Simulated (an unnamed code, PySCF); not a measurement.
The cost of calculations on C3H9NSi

C3H9NSi (SMILES CCC(=N)[SiH3]) has 14 atoms, and is taken here as neutral and with spin multiplicity 1. A run at the CCSD(T)/def2-TZVPP level (292 basis functions) finished in 5.4 min in the unnamed code, on 4 threads of an Arm Neoverse V1.

Neighbour distances include: Si–C 1.90 Å, C–N 1.27 Å, C–C 1.50 to 1.52 Å, Si–H 1.48 to 1.49 Å. Single points, run with the unnamed code. Hardware for each run: 4 threads of an Arm Neoverse V1.

Method      Basis                       Energy (hartree)  Correlation energy (hartree)  HOMO–LUMO gap (eV)  Dipole (D)  Wall time  Notes
LDA         def2-TZVPP (292 functions)  −461.27531        –                             3.95                –           2.4 s
revPBE-D4   def2-TZVPP (292 functions)  −463.94729        –                             4.12                –           3.5 s
B97M-V      def2-TZVPP (292 functions)  −463.94816        –                             4.81                –           14 s
r²SCAN-D4   def2-TZVPP (292 functions)  −463.89560        –                             4.55                2.47        7.5 s      also forces
HSE06-D4    def2-TZVPP (292 functions)  −463.68227        –                             5.80                –           6.0 s
PBE0-D4     def2-TZVPP (292 functions)  −463.70006        –                             6.59                –           5.5 s
r²SCAN0-D4  def2-TZVPP (292 functions)  −463.87387        –                             6.88                –           7.5 s
B2PLYP      def2-TZVPP (292 functions)  −463.74870        –                             –                   –           11 s       9 frozen orbitals
MP2         def2-QZVPP (568 functions)  −463.19212        −0.89697                      –                   –           56 s       9 frozen orbitals
RPA@PBE     def2-TZVPP (292 functions)  −463.65713        −1.43687                      –                   –           10 s       9 frozen orbitals
CCSD(T)     def2-TZVPP (292 functions)  −463.21229        −0.93426                      –                   –           5.4 min    9 frozen orbitals

With matching settings and hardware, B2PLYP/def2-TZVPP took about 3.0 times as long as revPBE-D4/def2-TZVPP, RPA@PBE/def2-TZVPP about 2.9 times and CCSD(T)/def2-TZVPP about 94 times. No ratio to revPBE-D4/def2-TZVPP is drawn for some of the others, because of different settings or possibly different loads on the hosts.

The geometry is the same as above. Single points, run with PySCF 2.14.0. Each one ran with 1 thread of an Intel Xeon at 2.7 GHz.

Method  Basis                     Energy (hartree)  Correlation energy (hartree)  HOMO–LUMO gap (eV)  Dipole (D)  Notes
HF      def2-SVP (119 functions)  −461.98057        –                             14.28               2.51        also forces
PBE0    def2-SVP (119 functions)  −463.39654        –                             6.64                2.36        also forces
CCSD    6-31G* (92 functions)     −462.85863        −0.68207                      –                   –           9 frozen orbitals

The CCSD(T)/def2-TZVPP run was launched with:
    dft run in.yaml --threads 4 --pin off --events-out ev --progress --plain --max-ram 10444MiB

Times are wall-clock times, each measured once on a shared host, where other jobs can slow it. The unnamed code was a development build of December 2026, and later builds may differ in speed. Unless noted, its times include a search for a lower state from other starts. Results belong to these settings; their convergence is not shown here.
